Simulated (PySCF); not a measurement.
# Timings for C6H6S: OLYP and PBE0

C6H6S (SMILES C#CC(=C)C(C)=S) has 13 atoms, and is taken here as neutral and with spin multiplicity 1. An NMR calculation at the PBE0/pcSseg-1 level (156 basis functions) took 15 s in PySCF, on 1 thread of an Intel Xeon 6975P-C (Granite Rapids). Every run below took under a minute.

Neighbour distances: C–S 1.63 Å, C–C 1.20 to 1.49 Å, C–H 1.05 to 1.09 Å. NMR calculations with field gradients and a triplet excitation, computed with PySCF 2.14.0 (with in-house routines). Settings: pcSseg-1 (156 functions); density fitting. Hardware for each run: 1 thread of an Intel Xeon 6975P-C (Granite Rapids).

| Method | Mean C shielding (ppm) | Mean H shielding (ppm) | HOMO–LUMO gap (eV) | Wall time | Notes |
| --- | --- | --- | --- | --- | --- |
| OLYP | 61.8 | 27.14 | 1.76 | 13 s | continuum solvent, methanol |
| PBE0 | 60.2 | 27.29 | 3.65 | 15 s |  |

No cost ratio is given, since the runs differ in settings.

Times are wall-clock times, each measured once on a shared host, where other jobs can slow it. Results belong to these settings; their convergence is not shown here.
